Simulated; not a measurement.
# The cost of calculations on CuSe6

CuSe6 has 7 atoms, and is taken here as neutral and with spin multiplicity 2. A run at the PBE0-D4/def2-SVP level (223 basis functions) took 35 s, on 4 threads of an Arm Neoverse V2, building on an earlier run.

Neighbour distances: Se–Se 2.32 to 2.42 Å, Cu–Se 2.26 Å. Single points, computed with an electronic-structure code. Settings: def2-SVP (223 functions); unrestricted; no search from other starts; started from an earlier run. Each one ran with 4 threads of an Arm Neoverse V2.

| Method | Energy (hartree) | Dipole (D) | Wall time | Notes |
| --- | --- | --- | --- | --- |
| PBE-D4 | −16045.66032 | 0.68 | 12 s | also forces |
| r²SCAN-D4 | −16047.99630 | – | 29 s |  |
| PBE0-D4 | −16046.08444 | – | 35 s |  |

No ratio to PBE-D4 is drawn for r²SCAN-D4 or PBE0-D4, since the runs differ in settings.

The PBE0-D4 run was launched with `dft run in.yaml --threads 4 --pin off --events-out ev --progress --plain --max-ram 6963MiB`.

Times are wall-clock times, each measured once on a host shared with other jobs, which makes it rough. The times of the program are those of a development build of December 2026. Results belong to these settings; their convergence is not shown here.
